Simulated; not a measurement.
# What r²SCAN and PBE0 cost for C2H6MgSn

C2H6MgSn has 10 atoms, and is taken here as neutral and with spin multiplicity 3, which need not be its ground state. A run at the PBE0/def2-TZVPD level (219 basis functions) took 20 s, on 2 threads of an Intel Xeon at 2.7 GHz. Every run below took under a minute.

Neighbour distances include: Mg–Sn 2.89 Å, Sn–C 2.26 Å, C–C 1.53 Å, Sn–H 1.82 Å. Single point, run with an electronic-structure code. Settings: def2-TZVPD (219 functions); unrestricted; core potential. PBE0 took 20 s on 2 threads of an Intel Xeon at 2.7 GHz. Result: energy −493.95123 hartree.

Another geometry was used too. Neighbour distances include: Mg–Sn 2.53 Å, Sn–C 2.27 Å, C–C 1.52 Å, Sn–H 1.81 Å. Single point, run with an electronic-structure code. Settings: def2-SVP (102 functions); unrestricted; no search from other starts; core potential. r²SCAN-D4 took 3.9 s on 2 threads of an Intel Xeon at 2.7 GHz. Result: energy −493.98231 hartree.

The PBE0/def2-TZVPD run was launched with `dft run input.yaml --threads 2 --pin off --max-ram 4350MiB --events-out events.jsonl --progress --plain --runs-dir runs`.

Times are wall-clock times, each measured once on a shared host, where other jobs can slow it. The program was a development build of December 2026, and later builds may differ in speed. Unless noted, its times include a search for a lower state from other starts. The results hold for the settings shown, and need not be converged.
